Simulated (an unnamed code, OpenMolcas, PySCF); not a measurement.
# What PBE and CCSD(T) cost for CH5OSi

CH5OSi (SMILES [CH2][SiH2]O) has 8 atoms, and is taken here as neutral and with spin multiplicity 4, which need not be its ground state. A run at the CCSD(T)/def2-SVPD level (107 basis functions) finished in 2.5 min in the unnamed code, on 1 thread of an Arm Neoverse V2.

Neighbour distances include: Si–O 1.65 Å, Si–C 1.84 Å, Si–H 1.48 to 1.49 Å, O–H 0.96 Å. Single points, run with the unnamed code. Settings: def2-SVPD (107 functions); unrestricted. Each run used 1 thread of an Arm Neoverse V2.

| Method | Energy (hartree) | Correlation energy (hartree) | Wall time | Notes |
| --- | --- | --- | --- | --- |
| BLYP | −405.34340 | – | 17 s |  |
| PBE | −405.09696 | – | 16 s |  |
| r²SCAN | −405.29357 | – | 35 s |  |
| HF | −404.15055 | – | 15 s |  |
| B3LYP | −405.40036 | – | 21 s |  |
| CAM-B3LYP | −405.32010 | – | 32 s |  |
| PBE0 | −405.12043 | – | 25 s |  |
| B2PLYP | −405.12233 | – | 26 s | 7 frozen orbitals |
| MP2 | −404.52920 | −0.37865 | 14 s | 7 frozen orbitals |
| CCSD(T) | −404.60168 | −0.45113 | 2.5 min | 7 frozen orbitals |

No ratio to PBE is drawn for the higher levels, because of different settings or searches for a lower state. MP2 gives 84 % of the correlation energy of CCSD(T). The T1 diagnostic reaches 0.053, so coupled cluster is less dependable here than usual.

The geometry is the same as above. Single points, computed with OpenMolcas 26.06. Settings: def2-SVPD (107 functions); unrestricted. Hardware for each run: 1 thread of an Intel Xeon Platinum 8259CL (Cascade Lake).

| Method | Energy (hartree) | Dipole (D) |
| --- | --- | --- |
| PBE | −405.09696 | 2.63 |
| r²SCAN | −405.29358 | 2.75 |
| HF | −404.15055 | 4.36 |
| B3LYP | −405.40036 | 2.88 |

The geometry is the same as above. Single points, run with PySCF 2.14.0. Settings: def2-SVPD (107 functions); unrestricted. Hardware for each run: 1 thread of an Arm Neoverse V2.

| Method | Energy (hartree) | Dipole (D) | Notes |
| --- | --- | --- | --- |
| M06-2X | −405.28286 | 3.09 |  |
| B2PLYP | −405.12233 | – | 7 frozen orbitals |

The CCSD(T) run was launched with `dft run run.yaml --threads 1 --pin off --max-ram 3480MiB --events-out events.jsonl --progress --plain --runs-dir runs`.

Times are wall-clock times, each measured once on a shared host, where other jobs can slow it. The times of the unnamed code are those of a development build of December 2026. Unless noted, its times include a search for a lower state from other starts. Results belong to these settings; their convergence is not shown here.
